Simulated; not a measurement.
# How long does B3LYP take for CH4GeO2S?

CH4GeO2S has 9 atoms, and is taken here with a charge of −1 and with spin multiplicity 2. A run at the B3LYP/ANO-RCC-VTZP level (223 basis functions) needed 27 s, on 4 threads of an Arm Neoverse V1. Every run below took under a minute.

Neighbour distances include: Ge–S 2.20 Å, Ge–O 1.76 to 1.80 Å, Ge–C 1.88 Å, C–O 1.46 Å. Single point with forces, run with an electronic-structure code. Settings: pcseg-2 (223 functions); unrestricted. B97 took 21 s on 4 threads of an Arm Neoverse V1. Result: energy −2666.06807 hartree.

Another geometry was used too. Neighbour distances include: Ge–S 2.00 Å, Ge–O 1.81 to 1.83 Å, Ge–C 2.03 Å, C–O 1.68 Å. The geometry need not be a minimum. Single point, computed with an electronic-structure code. Settings: ANO-RCC-VTZP (223 functions); unrestricted. B3LYP took 27 s on 4 threads of an Arm Neoverse V1. Result: energy −2689.31608 hartree.

The B3LYP/ANO-RCC-VTZP run was launched with `dft run in.yaml --threads 4 --pin off --events-out ev --progress --plain --max-ram 10444MiB`.

Each time is the wall time of a single run on a shared host, where other jobs can slow it. The program was a development build of December 2026, and later builds may differ in speed. Unless noted, its times include a search for a lower state from other starts. Results belong to these settings; their convergence is not shown here.
